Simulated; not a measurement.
# How long does PBE0 take for Sr5O6?

Sr5O6 has 11 atoms, and is taken here as neutral and with spin multiplicity 3, which need not be its ground state. A run at the PBE0-D4/def2-TZVP level (351 basis functions) needed 3.2 min, on 4 threads of an Arm Neoverse V1, building on an earlier run. Every run below took under five minutes.

Neighbour distances: Sr–Sr 3.45 to 4.35 Å, Sr–O 2.23 to 2.53 Å, O–O 1.43 Å. Single points, computed with an electronic-structure code. Settings: def2-TZVP (351 functions); unrestricted; no search from other starts; core potential; started from an earlier run. Each one ran with 4 threads of an Arm Neoverse V1.
- PBE-D4: 28 s; energy −605.08392 hartree
- revPBE-D4: 35 s; energy −605.52215 hartree
- r²SCAN-D4: 2.3 min; energy −605.38740 hartree
- LC-ωPBE: 81 s; energy −605.30902 hartree
- PBE0-D4: 3.2 min; energy −604.97873 hartree

No ratio to PBE-D4 is drawn for r²SCAN-D4, LC-ωPBE or PBE0-D4, because of a start from an earlier run.

The PBE0-D4 run was launched with `dft run in.yaml --threads 4 --pin off --events-out ev --progress --plain --max-ram 6963MiB`.

Times are wall-clock times, each measured once on a shared host, where other jobs can slow it. The program was a development build of December 2026, and later builds may differ in speed. The results hold for the settings shown, and need not be converged.
